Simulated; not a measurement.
# Timings for CH2LiO2: r²SCAN, CCSD(T) and more

CH2LiO2 has 6 atoms, and is taken here as neutral and with spin multiplicity 2. A run at the CCSD(T)/def2-TZVP level (119 basis functions) took 35 s, on 2 threads of an Arm Neoverse V2. Every run below took under a minute.

Neighbour distances include: C–O 1.28 to 1.54 Å, Li–O 1.78 to 1.85 Å, Li–C 2.21 Å, O–H 0.96 Å. Single points, computed with an electronic-structure code. Settings: unrestricted. Each one ran with 2 threads of an Arm Neoverse V2.
- PBE0 (def2-TZVPD, 152 functions; also forces): 3.6 s; energy −197.12862 hartree, dipole 4.69 D
- CCSD(T) (def2-TZVP, 119 functions; 3 frozen orbitals): 35 s; energy −196.98447 hartree, correlation energy −0.70085 hartree

No cost ratio is given, since the runs differ in settings.

Another geometry was used too. Neighbour distances include: C–O 1.29 to 1.46 Å, Li–O 1.70 to 1.91 Å, Li–C 2.18 Å, O–H 0.96 Å. Single point, run with an electronic-structure code. Settings: def2-SVP (61 functions); unrestricted; no search from other starts. r²SCAN-D4 took 1.5 s on 2 threads of an Arm Neoverse V2. Result: energy −197.01699 hartree.

The CCSD(T)/def2-TZVP run was launched with `dft run input.yaml --threads 2 --pin off --max-ram 4350MiB --events-out events.jsonl --progress --plain --runs-dir runs`.

Times are wall-clock times, each measured once on a host shared with other jobs, which makes it rough. The program was a development build of December 2026, and later builds may differ in speed. Unless noted, its times include a search for a lower state from other starts. The results hold for the settings shown, and need not be converged.
